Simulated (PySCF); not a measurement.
C$_{8}$H$_{6}$O, SMILES `c1ccc2occc2c1`.

Level of theory: HF/6-31G* (PySCF), at a geometry from GFN2-xTB.

Cartesian coordinates (Å):

```
C1       2.1246    0.6867    0.0000
C2       2.0978   -0.7096    0.0000
C3       0.9077   -1.4086    0.0000
C4      -0.2609   -0.6629    0.0000
O5      -1.5349   -1.1206    0.0000
C6      -2.3327   -0.0270    0.0000
C7      -1.6293    1.1285    0.0000
C8      -0.2516    0.7471    0.0000
C9       0.9637    1.4282    0.0000
H10      3.0799    1.1906    0.0000
H11      3.0305   -1.2532    0.0000
H12      0.8788   -2.4865    0.0000
H13     -3.3900   -0.2109    0.0000
H14     -2.0241    2.1237    0.0000
H15      0.9878    2.5072    0.0000
```

[The picture that belongs here is missing.]

Negative Laplacian of the density, −∇²ρ in the molecular plane (green positive, pink negative, colour scale in a.u.), with bond paths and bond critical points (dots).

**Sort the bonds in the plane by the sign of ∇²ρ at their critical points.**

Concentrated (∇²ρ < 0): C6–C7 (−1.10 a.u.); C1–C9 (−1.03 a.u.); C2–C3 (−1.01 a.u.); C3–C4 (−1.04 a.u.); C4–C8 (−0.99 a.u.); C8–C9 (−0.98 a.u.); C1–C2 (−0.98 a.u.); C7–C8 (−0.87 a.u.); C6–H13 (−1.17 a.u.); C7–H14 (−1.08 a.u.); C2–H11 (−1.06 a.u.); C3–H12 (−1.06 a.u.); C9–H15 (−1.05 a.u.); C1–H10 (−1.05 a.u.). Depleted (∇²ρ > 0): C4–O5 (+0.15 a.u., H = −0.432); O5–C6 (+0.19 a.u., H = −0.429). A positive Laplacian with clearly negative H marks a strongly polar covalent bond, whose critical point lies close to the core of the less electronegative atom.

**Where along O5–C6 does the critical point lie?**

0.93 Å from O5 and 0.43 Å from C6.

Cost: the PySCF run behind this (15 atoms in its input) took 2.8 s of wall time on one thread of Intel Xeon Platinum 8488C (Sapphire Rapids). The host was shared with other jobs, which can slow a run.
